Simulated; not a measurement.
# Na5F4: results and run times by method

Na5F4 has 9 atoms, and is taken here as neutral and with spin multiplicity 2. A run at the CCSD(T)/def2-SVP level (131 basis functions) took 4.7 min, on 4 threads of an Arm Neoverse V2, building on an earlier run. Every run below took under five minutes.

Neighbour distances: Na–Na 2.93 to 4.13 Å, Na–F 2.01 to 2.30 Å. Single points, run with an electronic-structure code. Settings: unrestricted; no search from other starts. Each one ran with 4 threads of an Arm Neoverse V2.

| Method | Basis | Energy (hartree) | Correlation energy (hartree) | Dipole (D) | Wall time | Notes |
| --- | --- | --- | --- | --- | --- | --- |
| PBE-D4 | def2-TZVP (284 functions) | −1210.47823 | – | 3.85 | 10 s | started from an earlier run; also forces |
| r²SCAN-D4 | def2-TZVP (284 functions) | −1211.12951 | – | – | 22 s | started from an earlier run |
| HF | STO-3G (65 functions) | −1191.42645 | – | – | 0.35 s |  |
| PBE0-D4 | def2-TZVP (284 functions) | −1210.54395 | – | – | 26 s | started from an earlier run |
| r²SCAN0-D4 | def2-TZVP (284 functions) | −1211.03599 | – | – | 35 s | started from an earlier run |
| r²SCANh-D4 | def2-TZVP (284 functions) | −1211.09146 | – | – | 33 s | started from an earlier run |
| MP2 | def2-TZVP (284 functions) | −1209.53191 | −1.91820 | – | 19 s | 9 frozen orbitals; started from an earlier run |
| CCSD(T) | def2-SVP (131 functions) | −1207.67975 | −0.83823 | – | 4.7 min | 9 frozen orbitals; started from an earlier run |

No ratio to PBE-D4/def2-TZVP is drawn for the higher levels, since the runs differ in settings.

The CCSD(T)/def2-SVP run was launched with `dft run in.yaml --threads 4 --pin off --events-out ev --progress --plain --max-ram 4787MiB`.

Each time is the wall time of a single run on a host shared with other jobs, which makes it rough. The program was a development build of December 2026, and later builds may differ in speed. Results belong to these settings; their convergence is not shown here.
